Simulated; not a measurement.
# The cost of calculations on In16P15

The system is a supercell of composition In16P15 with a charge of +2 per cell. A run at the HSE06 level (31 atoms, 1×1×1 shifted k mesh) took 90 s, on one NVIDIA H100 GPU and 2 threads of an AMD EPYC 7R13 (Zen 3), building on an earlier run. Every run below took under five minutes.

Cell: 31 atoms, edges of 10.232 Å, angles of 109.5°, 26.60 Å³ per atom. Single points with forces, run with an electronic-structure code. Settings: a 1×1×1 shifted k mesh; spin-polarised; total moment held. Hardware for each run: one NVIDIA H100 GPU and 2 threads of an AMD EPYC 7R13 (Zen 3).

| Method | Basis | Gap (eV) | Largest force (eV/Å) | Net moment (μB) | Wall time | Notes |
| --- | --- | --- | --- | --- | --- | --- |
| LDA | PAW, 420 eV | 0.24 | 0.249 | 1.00 | 17 s |  |
| PBE | PAW, 550 eV | 0.37 | 0.009 | 1.00 | 13 s |  |
| r²SCAN | PAW, 500 eV | 0.60 | 0.121 | 1.00 | 17 s |  |
| HSE06 | PAW, 420 eV | – | 0.188 | – | 90 s | started from an earlier run; also populations, field gradients and analysis of states |

No ratio to PBE is drawn for r²SCAN or HSE06, since the runs differ in settings. At one k point in this cell, the results of HSE06 may be off.

Each time is the wall time of a single run on a shared host, where other jobs can slow it. Other jobs may have used the GPU too. The times of the program are those of a development build of December 2026. With spin, its times can include a search for a lower state. Gaps lie between the cell's highest filled and lowest empty level on the k mesh. The 1×1×1 mesh is coarse, and a denser one would cost more. Results belong to these settings; their convergence is not shown here.
